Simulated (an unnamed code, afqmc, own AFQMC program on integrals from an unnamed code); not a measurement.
# How long does CCSDT(Q) take for CClGa?

CClGa has 3 atoms, and is taken here as neutral and with spin multiplicity 1. A run at the CCSDT(Q)/cc-pVTZ level (107 basis functions) took 12 s in the unnamed code, on one NVIDIA H100 GPU and 2 threads of an AMD EPYC 7R13 (Zen 3).

Neighbour distances: Ga–Cl 2.12 Å, Ga–C 1.92 Å. Single points, run with the unnamed code.

| Method | Basis | Energy (hartree) | Correlation energy (hartree) | Wall time | Hardware | Notes |
| --- | --- | --- | --- | --- | --- | --- |
| PBE | cc-pVTZ (107 functions) | −2422.55403 | – | 17 s | 1 thread, AMD EPYC 7R13 (Zen 3) | unrestricted |
| r²SCAN | cc-pVTZ (107 functions) | −2423.02059 | – | 23 s | 1 thread, AMD EPYC 7R13 (Zen 3) | unrestricted |
| HF | cc-pVTZ (107 functions) | −2420.56049 | – | 13 s | 1 thread, AMD EPYC 7R13 (Zen 3) | unrestricted |
| B3LYP | cc-pVTZ (107 functions) | −2423.14523 | – | 21 s | 1 thread, AMD EPYC 7R13 (Zen 3) | unrestricted |
| PBE0 | cc-pVTZ (107 functions) | −2422.62642 | – | 21 s | 1 thread, AMD EPYC 7R13 (Zen 3) | unrestricted |
| ωB97M-V | cc-pVTZ (107 functions) | −2422.93160 | – | 59 s | 1 thread, AMD EPYC 7R13 (Zen 3) | unrestricted |
| B2PLYP | cc-pVTZ (107 functions) | −2422.50189 | – | 19 s | 1 thread, AMD EPYC 7R13 (Zen 3) | 20 frozen orbitals; unrestricted |
| MP2 | cc-pVDZ (59 functions) | −2420.73077 | −0.26818 | 36 s | 1 thread, Intel Xeon Platinum 8488C (Sapphire Rapids) | 20 frozen orbitals; unrestricted; density fitting |
| RPA@PBE | cc-pVTZ (107 functions) | −2421.14135 | −0.62838 | 22 s | 1 thread, AMD EPYC 7R13 (Zen 3) | 20 frozen orbitals; unrestricted |
| CCSD(T) | cc-pVTZ (107 functions) | −2420.94333 | −0.43086 | 11 s | 1 thread, AMD EPYC 7R13 (Zen 3) | 20 frozen orbitals |
| CCSD(T) | def2-QZVPP (216 functions) | −2420.98500 | −0.46284 | 78 s | 1 thread, Arm Neoverse V2 | 20 frozen orbitals |
| CCSDT(Q) | cc-pVTZ (107 functions) | −2420.95226 | −0.43978 | 12 s | 1 × NVIDIA H100 + 2 threads, AMD EPYC 7R13 (Zen 3) | 20 frozen orbitals |

No ratio to PBE/cc-pVTZ is drawn for the higher levels, because of different hardware or settings or searches for a lower state. ⟨S²⟩ of the unrestricted determinant reaches 1.01, against 0.00 for a pure spin state. CCSDT(Q)/cc-pVTZ lies 8.93 millihartree below CCSD(T)/cc-pVTZ.

The geometry is the same as above. Single point, computed with afqmc (an in-house AFQMC program). Settings: cc-pVDZ (59 functions); 14 correlated electrons; integrals made beforehand. AFQMC/HF (phaseless, with the HF trial state; statistical error 2.72 millihartree) result: energy −2420.76060 hartree.

The CCSDT(Q)/cc-pVTZ run was launched with `dft run in.yaml --threads 2 --pin off --events-out ev --progress --plain --max-ram 24576MiB --backend cuda --devices 0, --max-vram 18GiB`.

Times are wall-clock times, each measured once on a shared host, where other jobs can slow it. Other jobs may have used the GPU too. The unnamed code was a development build of December 2026, and later builds may differ in speed. Unless noted, its times include a search for a lower state from other starts. Results belong to these settings; their convergence is not shown here.
